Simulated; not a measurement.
# How long does r²SCAN take for SnO3?

The system is a crystal of composition SnO3. A run at the r²SCAN level (4 atoms, 10×10×10 k mesh) finished in 13 s, on 1 thread of an Intel Xeon 6975P-C (Granite Rapids). Every run below took under a minute.

Cell: 4 atoms, space group Pmmm, edges of 3.549, 3.876 and 4.037 Å, angles of 90°, 13.89 Å³ per atom. Single points with forces and stress, computed with an electronic-structure code. Settings: a 10×10×10 k mesh; no spin polarisation. Hardware for each run: 1 thread of an Intel Xeon 6975P-C (Granite Rapids).
- PBE (plane waves to 420 eV with PAW; also bands on a path, DOS, Bader charges, populations and fields on a grid): 41 s; no gap, pressure 0.0 GPa, largest force 0.001 eV/Å
- r²SCAN (plane waves to 500 eV with PAW): 13 s; no gap, pressure −6.7 GPa, largest force 0.059 eV/Å

No ratio is drawn from the two times, since the runs differ in settings.

The r²SCAN run was launched with `dft run input.yaml --threads 1 --pin off --max-ram 2560MiB --backend cpu --events-out ev --progress --plain --runs-dir out`.

Times are wall-clock times, each measured once on a shared host, where other jobs can slow it. The times of the program are those of a development build of December 2026. Results belong to these settings; their convergence is not shown here.
